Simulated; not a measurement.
What PBE and r²SCAN cost for ZrTaO4

The system is a periodic cell of composition ZrTaO4. A run at the r²SCAN level (12 atoms, 8×8×6 k mesh) finished in 15 min, on 1 thread of an Intel Xeon at 2.7 GHz.

Cell: 12 atoms, space group P-1, edges of 4.959, 5.235 and 5.746 Å, angles of 87.5°, 89° and 86.1°, 12.39 Å³ per atom. Single points with forces and stress, run with an electronic-structure code. Settings: no spin polarisation. Each one ran with 1 thread of an Intel Xeon at 2.7 GHz.

Method  Basis        k mesh  Gap (eV)  Pressure (GPa)  Largest force (eV/Å)  Wall time  Notes
PBE     PAW, 420 eV  4×4×2   0.56      0.0             0.027                 10 s
r²SCAN  PAW, 500 eV  8×8×6   0.83      −4.4            0.244                 15 min     also bands on a path, DOS, populations and fields on a grid

No ratio is drawn from the two times, since the runs differ in settings.

The r²SCAN run was launched with:
    dft run input.yaml --threads 1 --pin off --max-ram 2560MiB --backend cpu --events-out ev --progress --plain --runs-dir out

Times are wall-clock times, each measured once on a shared host, where other jobs can slow it. The times of the program are those of a development build of December 2026. Gaps are read on the k mesh, which can miss the band edges. Results belong to these settings; their convergence is not shown here.
